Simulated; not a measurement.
# What PBE and PBE0 cost for C3H9NW

C3H9NW has 14 atoms, and is taken here as neutral and with spin multiplicity 3, which need not be its ground state. A run at the PBE0-D4/def2-TZVP level (218 basis functions) needed 21 s, on 4 threads of an Arm Neoverse V2. Every run below took under a minute.

Neighbour distances: W–N 1.66 Å, W–C 2.11 Å, C–H 1.10 to 1.11 Å. Single points, computed with an electronic-structure code. Settings: def2-TZVP (218 functions); unrestricted; no search from other starts; core potential. Hardware for each run: 4 threads of an Arm Neoverse V2.

| Method | Energy (hartree) | Wall time | Notes |
| --- | --- | --- | --- |
| PBE-D4 | −241.33497 | 13 s | started from an earlier run |
| r²SCAN-D4 | −241.45248 | 29 s | started from an earlier run |
| PBE0-D4 | −241.29360 | 21 s |  |

No ratio to PBE-D4 is drawn for r²SCAN-D4 or PBE0-D4, because of different settings or a start from an earlier run.

The PBE0-D4 run was launched with `dft run in.yaml --threads 4 --pin off --events-out ev --progress --plain --max-ram 4787MiB`.

Each time is the wall time of a single run on a host shared with other jobs, which makes it rough. The times of the program are those of a development build of December 2026. Results belong to these settings; their convergence is not shown here.
